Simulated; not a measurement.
Be3CdO4: results and run times by method

The system is a crystal of composition Be3CdO4. A run at the r²SCAN level (16 atoms, 4×8×8 k mesh) finished in 5.1 min, on 1 thread of an Intel Xeon 6975P-C (Granite Rapids). Every run below took under ten minutes.

Cell: 16 atoms, space group Ama2, edges of 8.657, 4.558 and 4.558 Å, angles of 120.5°, 90° and 90°, 9.69 Å³ per atom. Single points, computed with an electronic-structure code. Settings: a 4×8×8 k mesh; no spin polarisation. Each one ran with 1 thread of an Intel Xeon 6975P-C (Granite Rapids).

Method  Basis        Gap (eV)  Pressure (GPa)  Largest force (eV/Å)  Wall time  Notes
PBE     PAW, 420 eV  2.03      –               –                     38 s       started from an earlier run; also analysis of states
r²SCAN  PAW, 500 eV  2.51      −4.5            0.049                 5.1 min    also forces, stress, bands on a path, DOS, populations and fields on a grid

No cost ratio is given, since the runs differ in settings.

The r²SCAN run was launched with:
    dft run input.yaml --threads 1 --pin off --max-ram 2560MiB --backend cpu --events-out ev --progress --plain --runs-dir out

Times are wall-clock times, each measured once on a host shared with other jobs, which makes it rough. The program was a development build of December 2026, and later builds may differ in speed. Gaps are read on the k mesh, which can miss the band edges. The results hold for the settings shown, and need not be converged.
